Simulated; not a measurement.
# The cost of calculations on C2H3BOS

C2H3BOS has 8 atoms, and is taken here with a charge of −1 and with spin multiplicity 2. A run at the RPA@PBE0/6-31G* level (80 basis functions) finished in 9.0 s, on 2 threads of an Arm Neoverse V1. Every run below took under a minute.

Neighbour distances include: C–S 1.68 Å, C–O 1.30 Å, B–O 1.37 Å, C–C 1.20 Å. Single points, run with an electronic-structure code. Hardware for each run: 2 threads of an Arm Neoverse V1.
- r²SCAN-D4 (6-31G, 55 functions; restricted open-shell; also forces): 22 s; energy −575.92388 hartree
- r²SCAN50 (def2-SVP, 89 functions; unrestricted): 6.0 s; energy −575.74322 hartree
- RPA@PBE0 (6-31G*, 80 functions; 9 frozen orbitals; unrestricted): 9.0 s; energy −575.26650 hartree, correlation energy −0.88916 hartree

No ratio to r²SCAN-D4/6-31G is drawn for r²SCAN50/def2-SVP or RPA@PBE0/6-31G*, since the runs differ in settings.

The RPA@PBE0/6-31G* run was launched with `dft run in.yaml --threads 2 --pin off --events-out ev --progress --plain --max-ram 4352MiB`.

Each time is the wall time of a single run on a shared host, where other jobs can slow it. The times of the program are those of a development build of December 2026. Unless noted, its times include a search for a lower state from other starts. The results hold for the settings shown, and need not be converged.
